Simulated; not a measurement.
# SnH3SO at 6 levels of theory: results, times and hardware

SnH3SO has 6 atoms, and is taken here with a charge of −1 and with spin multiplicity 1. A run at the CCSD(T)/def2-TZVPPD level (198 basis functions) finished in 1.8 min, on 2 threads of an Arm Neoverse V1. Every run below took under five minutes.

Neighbour distances: Sn–S 2.31 Å, Sn–H 1.84 Å, O–H 0.97 to 0.98 Å. No bond of normal length joins SnHS and H2O, which come within 2.01 Å. Single points, run with an electronic-structure code. Settings: def2-TZVPPD (198 functions); core potential. Hardware for each run: 2 threads of an Arm Neoverse V1.
- PBE-D4: 2.6 s; energy −689.42073 hartree
- r²SCAN-D4: 5.5 s; energy −689.68267 hartree
- B3LYP-D4: 4.1 s; energy −689.77468 hartree
- PBE0-D4: 3.8 s; energy −689.45425 hartree, HOMO–LUMO gap 3.27 eV
- ωB97M-V: 12 s; energy −689.56485 hartree
- CCSD(T) (10 frozen orbitals): 1.8 min; energy −688.42512 hartree, correlation energy −0.81911 hartree

At the same numerical settings on the same kind of machine, r²SCAN-D4 took about 2.1 times as long as PBE-D4, ωB97M-V about 4.6 times and CCSD(T) about 41 times.

The CCSD(T) run was launched with `dft run in.yaml --threads 2 --pin off --events-out ev --progress --plain --max-ram 4352MiB`.

Each time is the wall time of a single run on a host shared with other jobs, which makes it rough. The program was a development build of December 2026, and later builds may differ in speed. Unless noted, its times include a search for a lower state from other starts. The results hold for the settings shown, and need not be converged.
